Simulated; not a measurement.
# What PBE and r²SCAN cost for Li2HgI4

The system is a crystal of composition Li2HgI4. A run at the r²SCAN level (7 atoms, 6×6×6 k mesh) took 41 s, on 1 thread of an AMD EPYC 9R45 (Zen 5).

Starting cell: 7 atoms, space group I-4, edges of 7.390 Å, angles of 131.2°, 131.2° and 71.4°, 31.89 Å³ per atom. Relaxation of cell and atoms, computed with an electronic-structure code. Settings: plane waves to 420 eV with PAW; a 3×3×3 k mesh; no spin polarisation. PBE took 22 s on 1 thread of an AMD EPYC 9R45 (Zen 5). Result: relaxed volume 38.01 Å³/atom, gap 2.01 eV.

Another cell: 7 atoms, space group I-4, edges of 7.952 Å, angles of 132.3°, 132.3° and 69.8°, 38.59 Å³ per atom. Single point with forces and stress, computed with an electronic-structure code. Settings: plane waves to 500 eV with PAW; a 6×6×6 k mesh; no spin polarisation. r²SCAN took 41 s on 1 thread of an AMD EPYC 9R45 (Zen 5). Result: gap 2.42 eV, pressure −0.6 GPa, largest force 0.108 eV/Å.

The r²SCAN run was launched with `dft run input.yaml --threads 1 --pin off --max-ram 2560MiB --backend cpu --events-out ev --progress --plain --runs-dir out`.

Times are wall-clock times, each measured once on a shared host, where other jobs can slow it. The program was a development build of December 2026, and later builds may differ in speed. Gaps are read on the k mesh, which can miss the band edges. The results hold for the settings shown, and need not be converged.
